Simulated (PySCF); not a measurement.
# What RPA@PBE and G₀W₀@PBE0 cost for BH3S

The system is BH3S in a periodic box. A run at the G₀W₀@PBE0 level (5 atoms, 1×1×1 k mesh) needed 12 s in PySCF, on 2 threads of an Intel Xeon at 2.7 GHz, building on an earlier run. Every run below took under a minute.

Cell: 5 atoms, edges of 13.000, 12.000 and 10.000 Å, angles of 90°. Single points, run with PySCF 2.14.0. Settings: Gaussian basis cc-pvdz (all-electron); a 1×1×1 k mesh; no spin polarisation; integrals read from an earlier run. Each one ran with 2 threads of an Intel Xeon at 2.7 GHz.
- RPA@PBE (6 frozen bands; time includes a second solve with a finite-size correction): 18 s; correlation energy −2.208 eV/atom
- G₀W₀@PBE0 (6 frozen bands): 12 s; gap 11.74 eV

No ratio is drawn from the two times, because of a start from an earlier run. The 11.74 eV of G₀W₀@PBE0 is a quasiparticle gap; its starting point has 7.47 eV.

The G₀W₀@PBE0 run was launched with `OMP_NUM_THREADS=2 python -u run.py > log`.

Each time is the wall time of a single run on a host shared with other jobs, which makes it rough. Gaps lie between the cell's highest filled and lowest empty level on the k mesh. The results hold for the settings shown, and need not be converged.
